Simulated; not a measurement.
# C3H10GeSi at 4 levels of theory: results, times and hardware

C3H10GeSi (SMILES [SiH3][C]1([GeH3])CC1) has 15 atoms, and is taken here as neutral and with spin multiplicity 1. A run at the CCSD(T)/def2-SVP level (142 basis functions) needed 51 s, on 2 threads of an AMD EPYC 7R43 (Zen 3). Every run below took under a minute.

Neighbour distances include: Ge–C 1.96 Å, Si–C 1.88 Å, C–C 1.50 to 1.53 Å, Ge–H 1.55 to 1.56 Å. Single points, computed with an electronic-structure code. Each run used 2 threads of an AMD EPYC 7R43 (Zen 3).

| Method | Basis | Energy (hartree) | Correlation energy (hartree) | HOMO–LUMO gap (eV) | Dipole (D) | Wall time | Notes |
| --- | --- | --- | --- | --- | --- | --- | --- |
| PBE0 | def2-SVPD (202 functions) | −2485.82458 | – | 8.48 | 0.87 | 14 s | also forces |
| MP2 | def2-TZVPP (323 functions) | −2484.63693 | −0.90553 | – | – | 21 s | 17 frozen orbitals |
| CCSD(T) | def2-SVP (142 functions) | −2484.08752 | −0.84710 | – | – | 51 s | 17 frozen orbitals |

No ratio to PBE0/def2-SVPD is drawn for MP2/def2-TZVPP or CCSD(T)/def2-SVP, since the runs differ in settings.

Another geometry was used too. Neighbour distances include: Ge–C 1.96 Å, Si–C 1.89 Å, C–C 1.49 to 1.51 Å, Ge–H 1.50 Å. Single point, run with an electronic-structure code. Settings: def2-SVP (142 functions); no search from other starts. r²SCAN-D4 took 3.9 s on 2 threads of an AMD EPYC 7R43 (Zen 3). Result: energy −2486.23776 hartree, HOMO–LUMO gap 7.57 eV.

The CCSD(T)/def2-SVP run was launched with `dft run input.yaml --threads 2 --pin off --max-ram 5220MiB --events-out events.jsonl --progress --plain --runs-dir runs`.

Each time is the wall time of a single run on a host shared with other jobs, which makes it rough. The program was a development build of December 2026, and later builds may differ in speed. Unless noted, its times include a search for a lower state from other starts. The results hold for the settings shown, and need not be converged.
